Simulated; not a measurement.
# The cost of calculations on Au2F2

Au2F2 has 4 atoms, and is taken here with a charge of −1 and with spin multiplicity 2. A run at the CCSD(T)/def2-SVPD level (116 basis functions) needed 6.5 min, on 4 threads of an Intel Xeon at 2.5 GHz, building on an earlier run. Every run below took under ten minutes.

Neighbour distances: Au–Au 2.66 Å, Au–F 1.96 Å. Single points, run with an electronic-structure code. Settings: unrestricted; no search from other starts; core potential; started from an earlier run. Each one ran with 4 threads of an Intel Xeon at 2.5 GHz.
- PBE-D4 (def2-TZVPD, 166 functions; also forces): 18 s; energy −471.26854 hartree
- r²SCAN-D4 (def2-TZVPD, 166 functions): 29 s; energy −471.40126 hartree
- HF (def2-TZVPD, 166 functions): 21 s; energy −468.61269 hartree
- LC-ωPBE (def2-TZVPD, 166 functions): 25 s; energy −471.27685 hartree
- PBE0-D4 (def2-TZVPD, 166 functions): 23 s; energy −471.15522 hartree
- CCSD(T) (def2-SVPD, 116 functions; 2 frozen orbitals): 6.5 min; energy −469.50865 hartree, correlation energy −1.14420 hartree

No ratio to PBE-D4/def2-TZVPD is drawn for the higher levels, since the runs differ in settings.

The CCSD(T)/def2-SVPD run was launched with `dft run in.yaml --threads 4 --pin off --events-out ev --progress --plain --max-ram 3916MiB`.

Each time is the wall time of a single run on a host shared with other jobs, which makes it rough. The times of the program are those of a development build of December 2026. Results belong to these settings; their convergence is not shown here.
